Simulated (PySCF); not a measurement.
# The cost of calculations on C6H13Cl

C6H13Cl (SMILES CC(C)CC(C)Cl) has 20 atoms, and is taken here as neutral and with spin multiplicity 1. An NMR calculation at the PBE0/pcSseg-1 level (191 basis functions) needed 31 s in PySCF, on 1 thread of an Arm Neoverse V2. Every run below took under a minute.

Neighbour distances: C–Cl 1.80 Å, C–C 1.52 to 1.53 Å, C–H 1.09 Å. NMR calculations, computed with PySCF 2.14.0 (with in-house routines). Settings: density fitting. Each one ran with 1 thread of an Arm Neoverse V2.

| Method | Basis | Mean C shielding (ppm) | Mean H shielding (ppm) | HOMO–LUMO gap (eV) | Wall time | Notes |
| --- | --- | --- | --- | --- | --- | --- |
| BLYP | 3-21G (93 functions) | 167.4 | 31.56 | 7.03 | 16 s | also fields on a grid |
| PBE0 | pcSseg-1 (191 functions) | 150.2 | 30.28 | 9.33 | 31 s | also field gradients |

No ratio is drawn from the two times, since the runs differ in settings.

Times are wall-clock times, each measured once on a shared host, where other jobs can slow it. The results hold for the settings shown, and need not be converged.
